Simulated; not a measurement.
# CsTi3AlO8 at 2 levels of theory: results, times and hardware

The system is a periodic cell of composition CsTi3AlO8. A run at the r²SCAN level (13 atoms, 7×3×3 k mesh) finished in 47 s, on 1 thread of an Intel Xeon 6975P-C (Granite Rapids).

Cell: 13 atoms, space group P1, edges of 3.039, 7.374 and 7.390 Å, angles of 87.5°, 78.4° and 78.2°, 12.21 Å³ per atom. Single points with forces, stress, populations and field gradients, run with an electronic-structure code. Settings: a 7×3×3 k mesh; no spin polarisation. Hardware for each run: 1 thread of an Intel Xeon 6975P-C (Granite Rapids).

| Method | Basis | Gap (eV) | Pressure (GPa) | Largest force (eV/Å) | Wall time |
| --- | --- | --- | --- | --- | --- |
| PBE | PAW, 420 eV | 2.64 | −1.5 | 0.223 | 24 s |
| r²SCAN | PAW, 500 eV | 3.00 | −5.8 | 0.402 | 47 s |

No ratio is drawn from the two times, since the runs differ in settings.

The r²SCAN run was launched with `dft run input.yaml --threads 1 --pin off --max-ram 2560MiB --backend cpu --events-out ev --progress --plain --runs-dir out`.

Each time is the wall time of a single run on a host shared with other jobs, which makes it rough. The times of the program are those of a development build of December 2026. Gaps are read on the k mesh, which can miss the band edges. Results belong to these settings; their convergence is not shown here.
